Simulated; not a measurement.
# What PBE and r²SCAN cost for YAlN2

The system is a crystal of composition YAlN2. A relaxation of cell and atoms at the r²SCAN level (4 atoms, 8×8×6 k mesh) finished in 76 s, on 1 thread of an Intel Xeon at 2.5 GHz (Skylake/Cascade Lake). Every run below took under five minutes.

Starting cell: 4 atoms, space group P-4m2, edges of 3.410, 3.410 and 4.817 Å, angles of 90°, 14.00 Å³ per atom. Relaxation of cell and atoms, run with an electronic-structure code. Settings: plane waves to 500 eV with PAW; an 8×8×6 k mesh; no spin polarisation. r²SCAN took 76 s on 1 thread of an Intel Xeon at 2.5 GHz (Skylake/Cascade Lake). Result: relaxed volume 14.01 Å³/atom, gap 1.25 eV.

Starting cell: 8 atoms, space group P-4m2, edges of 4.841 Å, angles of 90°, 14.18 Å³ per atom. Relaxation of cell and atoms, run with an electronic-structure code. Settings: plane waves to 420 eV with PAW; a 6×6×6 k mesh; no spin polarisation. PBE took 1.7 min on 1 thread of an AMD EPYC 7R43 (Zen 3). Result: relaxed volume 14.22 Å³/atom, gap 0.81 eV.

The r²SCAN run was launched with `dft run input.yaml --threads 1 --pin off --max-ram 2560MiB --backend cpu --events-out ev --progress --plain --runs-dir out`.

Each time is the wall time of a single run on a shared host, where other jobs can slow it. The times of the program are those of a development build of December 2026. Gaps are read on the k mesh, which can miss the band edges. The results hold for the settings shown, and need not be converged.
